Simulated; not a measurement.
# What PBE and PBE0 cost for CuNH3I

CuNH3I has 6 atoms, and is taken here as neutral and with spin multiplicity 3, which need not be its ground state. A run at the PBE0-D4/def2-TZVP level (144 basis functions) took 27 s, on 4 threads of an Arm Neoverse V2.

Neighbour distances: Cu–I 2.39 Å, Cu–N 1.95 Å, N–H 1.02 Å. Single points, computed with an electronic-structure code. Settings: def2-TZVP (144 functions); unrestricted; no search from other starts; core potential. Each run used 4 threads of an Arm Neoverse V2.

| Method | Energy (hartree) | Wall time | Notes |
| --- | --- | --- | --- |
| PBE-D4 | −1994.45356 | 25 s | started from an earlier run |
| r²SCAN-D4 | −1994.84058 | 64 s | started from an earlier run |
| PBE0-D4 | −1994.46612 | 27 s |  |

No ratio to PBE-D4 is drawn for r²SCAN-D4 or PBE0-D4, because of different settings or a start from an earlier run.

The PBE0-D4 run was launched with `dft run in.yaml --threads 4 --pin off --events-out ev --progress --plain --max-ram 3916MiB`.

Each time is the wall time of a single run on a host shared with other jobs, which makes it rough. The program was a development build of December 2026, and later builds may differ in speed. Results belong to these settings; their convergence is not shown here.
